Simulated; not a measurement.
# C4H5FN2Se: results and run times by method

C4H5FN2Se (SMILES C#[N+][Se-].N#CCCF) has 13 atoms, and is taken here as neutral and with spin multiplicity 1. A run at the r²SCAN-D4/def2-SVP level (155 basis functions) took 2.8 s, on 2 threads of an Intel Xeon at 2.7 GHz. Every run below took under ten seconds.

Neighbour distances include: N–Se 1.68 Å, C–F 1.37 Å, C–N 1.14 to 1.17 Å, C–C 1.43 to 1.53 Å. No bond of normal length joins C3H4FN and CHNSe, which come within 2.01 Å. Single points, computed with an electronic-structure code. Each run used 2 threads of an Intel Xeon at 2.7 GHz.

| Method | Basis | Energy (hartree) | Wall time | Notes |
| --- | --- | --- | --- | --- |
| r²SCAN-D4 | def2-SVP (155 functions) | −2765.47065 | 2.8 s | no search from other starts |
| HF | STO-3G (58 functions) | −2731.47868 | 0.45 s |  |

No ratio is drawn from the two times, since the runs differ in settings.

The r²SCAN-D4/def2-SVP run was launched with `dft run input.yaml --threads 2 --pin off --max-ram 5220MiB --events-out events.jsonl --progress --plain --runs-dir runs`.

Each time is the wall time of a single run on a host shared with other jobs, which makes it rough. The program was a development build of December 2026, and later builds may differ in speed. Unless noted, its times include a search for a lower state from other starts. Results belong to these settings; their convergence is not shown here.
